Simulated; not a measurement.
# What PBE and CCSD(T) cost for Si2HCl2F3

Si2HCl2F3 has 8 atoms, and is taken here with a charge of +1 and with spin multiplicity 2. A run at the CCSD(T)/def2-TZVPP level (275 basis functions) took 44 s, on one NVIDIA H100 GPU and 2 threads of an AMD EPYC 7R13 (Zen 3). Every run below took under a minute.

Neighbour distances: Si–Cl 2.04 Å, Si–Si 2.33 Å, Si–F 1.58 Å, Si–H 1.48 Å. Single points, run with an electronic-structure code. Settings: unrestricted. Each run used one NVIDIA H100 GPU and 2 threads of an AMD EPYC 7R13 (Zen 3).

| Method | Basis | Energy (hartree) | Correlation energy (hartree) | Wall time | Notes |
| --- | --- | --- | --- | --- | --- |
| PBE-D4 | def2-TZVPP (275 functions) | −1798.68545 | – | 17 s |  |
| r²SCAN-D4 | def2-TZVPP (275 functions) | −1799.39940 | – | 11 s |  |
| B3LYP-D4 | def2-TZVPP (275 functions) | −1799.69652 | – | 11 s |  |
| PBE0-D4 | def2-TZVPP (275 functions) | −1798.79417 | – | 8.0 s |  |
| ωB97M-V | def2-TZVPP (275 functions) | −1799.46316 | – | 14 s |  |
| B2PLYP | def2-TZVPP (275 functions) | −1798.96421 | – | 13 s | 23 frozen orbitals |
| MP2 | def2-QZVPP (481 functions) | −1797.39012 | −1.46523 | 26 s | 23 frozen orbitals |
| CCSD(T) | def2-TZVPP (275 functions) | −1797.29603 | −1.43068 | 44 s | 23 frozen orbitals |

No ratio to PBE-D4/def2-TZVPP is drawn for the higher levels, because of different settings or searches for a lower state.

The CCSD(T)/def2-TZVPP run was launched with `dft run in.yaml --threads 2 --pin off --events-out ev --progress --plain --max-ram 32768MiB --backend cuda --devices 0, --max-vram 18GiB`.

Each time is the wall time of a single run on a shared host, where other jobs can slow it. Other jobs may have used the GPU too. The program was a development build of December 2026, and later builds may differ in speed. Unless noted, its times include a search for a lower state from other starts. Results belong to these settings; their convergence is not shown here.
